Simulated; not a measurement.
# How long does HSE06 take for GaB17N18?

The system is a supercell of composition GaB17N18 with a charge of +1 per cell. A run at the HSE06 level (36 atoms, 1×1×1 shifted k mesh) took 20 s, on 8 threads of an Intel Xeon 6975P-C (Granite Rapids), building on an earlier run. Every run below took under a minute.

Cell: 36 atoms, edges of 7.465, 7.465 and 6.495 Å, angles of 90°, 90° and 120°, 8.71 Å³ per atom. Single points with forces, computed with an electronic-structure code. Settings: a 1×1×1 shifted k mesh; spin-polarised; total moment held.

| Method | Basis | Gap (eV) | Largest force (eV/Å) | Net moment (μB) | Wall time | Hardware | Notes |
| --- | --- | --- | --- | --- | --- | --- | --- |
| PBE | PAW (an earlier set), 550 eV | 0.24 | 0.030 | 1.00 | 3.4 s | 1 × NVIDIA H100 + 2 threads, AMD EPYC 7R13 (Zen 3) |  |
| r²SCAN | PAW (an earlier set), 500 eV | 0.28 | 0.232 | 1.00 | 2.2 s | 1 × NVIDIA H100 + 2 threads, AMD EPYC 7R13 (Zen 3) |  |
| HSE06 | PAW (an earlier set), 420 eV | 0.91 | 0.645 | 1.00 | 20 s | 8 threads, Intel Xeon 6975P-C (Granite Rapids) | started from an earlier run; also populations, field gradients and analysis of states |
| HSE06 | PAW (an earlier set), 420 eV | 0.91 | 0.645 | 1.00 | 32 s | 1 × NVIDIA H100 + 2 threads, AMD EPYC 7R13 (Zen 3) | started from an earlier run; also populations, field gradients and analysis of states |

No ratio to PBE is drawn for r²SCAN, HSE06 (CPU) or HSE06 (GPU), since the runs differ in hardware or settings. At one k point in this cell, the results of HSE06 (CPU) and HSE06 (GPU) may be off.

The HSE06 (CPU) run was launched with `dft run input.yaml --threads 8 --pin off --max-ram 18841MiB --backend cpu --events-out ev --progress --plain --runs-dir out`.

Each time is the wall time of a single run on a host shared with other jobs, which makes it rough. Other jobs may have used the GPU too. The times of the program are those of a development build of December 2026. With spin, its times can include a search for a lower state. Gaps lie between the cell's highest filled and lowest empty level on the k mesh. The 1×1×1 mesh is coarse, and a denser one would cost more. Results belong to these settings; their convergence is not shown here.
